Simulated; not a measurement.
C3H11AlSe at 2 levels of theory: results, times and hardware

C3H11AlSe has 16 atoms, and is taken here with a charge of +1 and with spin multiplicity 2. A run at the PBE0/def2-SVPD level (213 basis functions) finished in 2.1 min, on 2 threads of an Arm Neoverse V2. Every run below took under five minutes.

Neighbour distances: Al–Se 2.74 Å, Al–C 1.98 Å, Se–H 1.47 Å, C–H 1.10 to 1.11 Å. Single point, run with an electronic-structure code. Settings: def2-SVPD (213 functions); unrestricted. PBE0 took 2.1 min on 2 threads of an Arm Neoverse V2. Result: energy −2763.61268 hartree.

Another geometry was used too. Neighbour distances: Al–Se 2.74 Å, Al–C 1.97 Å, Se–H 1.47 Å, C–H 1.09 to 1.10 Å. Single point with forces, computed with an electronic-structure code. Settings: def2-TZVP (244 functions); unrestricted. PBEsol-D4 took 24 s on 4 threads of an Arm Neoverse V2. Result: energy −2761.34617 hartree.

The PBE0/def2-SVPD run was launched with:
    dft run input.yaml --threads 2 --pin off --max-ram 6090MiB --events-out events.jsonl --progress --plain --runs-dir runs

Each time is the wall time of a single run on a shared host, where other jobs can slow it. The program was a development build of December 2026, and later builds may differ in speed. Unless noted, its times include a search for a lower state from other starts. Results belong to these settings; their convergence is not shown here.
